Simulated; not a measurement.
BiCl3: results and run times by method

The system is a crystal of composition BiCl3. A run at the r²SCAN level (8 atoms, 6×6×4 k mesh) needed 23 s, on 1 thread of an Intel Xeon 6975P-C (Granite Rapids). Every run below took under a minute.

Cell: 8 atoms, space group P-31m, edges of 7.151, 7.151 and 6.936 Å, angles of 90°, 90° and 120°, 38.39 Å³ per atom. Single points, run with an electronic-structure code. Settings: a 6×6×4 k mesh; no spin polarisation. Hardware for each run: 1 thread of an Intel Xeon 6975P-C (Granite Rapids).

Method  Basis        Gap (eV)  Pressure (GPa)  Largest force (eV/Å)  Wall time  Notes
PBE     PAW, 420 eV  3.25      –               –                     38 s       started from an earlier run; also bands on a path
r²SCAN  PAW, 500 eV  3.64      −0.8            0.128                 23 s       also forces and stress

No ratio is drawn from the two times, since the runs differ in settings.

The r²SCAN run was launched with:
    dft run input.yaml --threads 1 --pin off --max-ram 2560MiB --backend cpu --events-out ev --progress --plain --runs-dir out

Each time is the wall time of a single run on a shared host, where other jobs can slow it. The times of the program are those of a development build of December 2026. Gaps are read on the k mesh, which can miss the band edges. The results hold for the settings shown, and need not be converged.
